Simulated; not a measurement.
# The cost of calculations on C2H3SbSi

C2H3SbSi (SMILES C[C]1=[Si]=[Sb]1) has 7 atoms, and is taken here as neutral and with spin multiplicity 3, which need not be its ground state. A run at the PBE0/def2-TZVPD level (200 basis functions) finished in 34 s, on 1 thread of an Intel Xeon Platinum 8259CL (Cascade Lake). Every run below took under a minute.

Neighbour distances include: Si–Sb 2.57 Å, C–Sb 2.06 Å, Si–C 1.82 Å, C–C 1.49 Å. Single point, run with an electronic-structure code. Settings: def2-TZVPD (200 functions); unrestricted; core potential. PBE0 took 34 s on 1 thread of an Intel Xeon Platinum 8259CL (Cascade Lake). Result: energy −607.48473 hartree.

Another geometry was used too. Neighbour distances include: Si–Sb 2.62 Å, C–Sb 2.04 Å, Si–C 1.82 Å, C–C 1.48 Å. Single point, computed with an electronic-structure code. Settings: def2-SVP (87 functions); unrestricted; no search from other starts; core potential. r²SCAN-D4 took 5.7 s on 1 thread of an Intel Xeon Platinum 8259CL (Cascade Lake). Result: energy −607.52327 hartree.

The PBE0/def2-TZVPD run was launched with `dft run input.yaml --threads 1 --pin off --max-ram 2610MiB --events-out events.jsonl --progress --plain --runs-dir runs`.

Times are wall-clock times, each measured once on a shared host, where other jobs can slow it. The program was a development build of December 2026, and later builds may differ in speed. Unless noted, its times include a search for a lower state from other starts. Results belong to these settings; their convergence is not shown here.
